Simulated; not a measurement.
Timings for Zr2H6SO6: PBE, RPA@PBE and more

Zr2H6SO6 has 15 atoms, and is taken here as neutral and with spin multiplicity 1. A run at the RPA@PBE/def2-TZVP level (339 basis functions) needed 28 s, on 4 threads of an Arm Neoverse V1, building on an earlier run. Every run below took under a minute.

Neighbour distances: Zr–Zr 3.43 Å, Zr–S 2.40 to 2.55 Å, Zr–O 1.93 to 2.41 Å, O–H 0.97 to 0.99 Å. Single points, run with an electronic-structure code. Hardware for each run: 4 threads of an Arm Neoverse V1.

Method     Basis                      Energy (hartree)  Correlation energy (hartree)  HOMO–LUMO gap (eV)  Dipole (D)  Wall time  Notes
PBE-D4     def2-TZVP (339 functions)  −947.40908        –                             3.87                –           7.5 s      no search from other starts; core potential; started from an earlier run
r²SCAN-D4  def2-TZVP (339 functions)  −947.82325        –                             4.32                2.62        19 s       no search from other starts; core potential; started from an earlier run; also forces
HF         STO-3G (99 functions)      −7846.84014       –                             12.29               –           1.6 s      no search from other starts
B3LYP-D4   def2-TZVP (339 functions)  −948.08248        –                             5.37                –           15 s       no search from other starts; core potential; started from an earlier run
PBE0-D4    def2-TZVP (339 functions)  −947.36791        –                             5.84                –           15 s       no search from other starts; core potential; started from an earlier run
ωB97X-V    def2-TZVP (339 functions)  −947.72288        –                             10.09               –           34 s       no search from other starts; core potential; started from an earlier run
MP2        def2-TZVP (339 functions)  −946.25294        −2.25175                      –                   –           17 s       11 frozen orbitals; no search from other starts; core potential; started from an earlier run
RPA@PBE    def2-TZVP (339 functions)  −947.20462        −3.36106                      –                   –           28 s       11 frozen orbitals; no search from other starts; core potential; started from an earlier run
BCCD(T)    STO-3G (99 functions)      −7933.28878       −0.52723                      –                   –           8.5 s      47 frozen orbitals; scalar-relativistic

No ratio to PBE-D4/def2-TZVP is drawn for the higher levels, because of different settings or a start from an earlier run.

The RPA@PBE/def2-TZVP run was launched with:
    dft run in.yaml --threads 4 --pin off --events-out ev --progress --plain --max-ram 4787MiB

Times are wall-clock times, each measured once on a host shared with other jobs, which makes it rough. The program was a development build of December 2026, and later builds may differ in speed. Unless noted, its times include a search for a lower state from other starts. The results hold for the settings shown, and need not be converged.
